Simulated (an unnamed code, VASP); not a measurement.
The cost of calculations on H3OCl

The system is a crystal of composition H3OCl. A relaxation of cell and atoms at the r²SCAN+rVV10 level (10 atoms, 6×6×6 k mesh) finished in 29 min in VASP, with 1 MPI rank on an AMD EPYC (Zen 5).

Starting cell: 10 atoms, space group P6_3/mmc, edges of 4.815, 4.815 and 4.316 Å, angles of 90°, 90° and 120°, 8.67 Å³ per atom. Relaxation of cell and atoms, run with VASP 6.6.1. Settings: plane waves to 660 eV with PAW (Cl, H, O); a 6×6×6 k mesh; no spin polarisation. r²SCAN+rVV10 took 29 min with 1 MPI rank on an AMD EPYC (Zen 5). Result: relaxed volume 8.78 Å³/atom, gap 0.97 eV.

The time of r²SCAN+rVV10 includes a first relaxation with PBE, which took 4.1 min.

Starting cell: 10 atoms, space group P6_3/mmc, edges of 5.797, 5.797 and 4.740 Å, angles of 90°, 90° and 120°, 13.80 Å³ per atom. Relaxation of cell and atoms, run with the unnamed code. Further output: fields on a grid. Settings: plane waves to 420 eV with PAW; a 6×6×4 k mesh; no spin polarisation; PBEsol. Result: relaxed volume 8.67 Å³/atom, gap 0.70 eV.

Each step of the r²SCAN+rVV10 run was launched with:
    mpirun -np 1 vasp_std > vasp.out

Times are wall-clock times, each measured once on a shared host, where other jobs can slow it. The unnamed code was a development build of December 2026. Gaps are read on the k mesh, which can miss the band edges. The results hold for the settings shown, and need not be converged.
